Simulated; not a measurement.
ZnSnN2: results and run times by method

The system is a periodic cell of composition ZnSnN2. A run at the HSE06 level (32 atoms, 2×2×2 k mesh) took 3.9 min, on 8 threads of an Intel Xeon Platinum 8259CL (Cascade Lake). Every run below took under five minutes.

Cell: 32 atoms, space group Pna2_1, edges of 11.666, 6.715 and 5.465 Å, angles of 90°, 13.38 Å³ per atom. Single points, computed with an electronic-structure code. Settings: plane waves to 420 eV with PAW; no spin polarisation. Hardware for each run: 8 threads of an Intel Xeon Platinum 8259CL (Cascade Lake).

Method  k mesh  Gap (eV)  Wall time  Notes
PBE     3×5×6   0.21      24 s
HSE06   2×2×2   1.35      3.9 min    also analysis of states

No ratio is drawn from the two times, since the runs differ in settings.

The HSE06 run was launched with:
    dft run input.yaml --threads 8 --pin off --max-ram 32768MiB --backend cpu --events-out ev --progress --plain --runs-dir out

Times are wall-clock times, each measured once on a host shared with other jobs, which makes it rough. The program was a development build of December 2026, and later builds may differ in speed. Gaps are read on the k mesh, which can miss the band edges. Results belong to these settings; their convergence is not shown here.
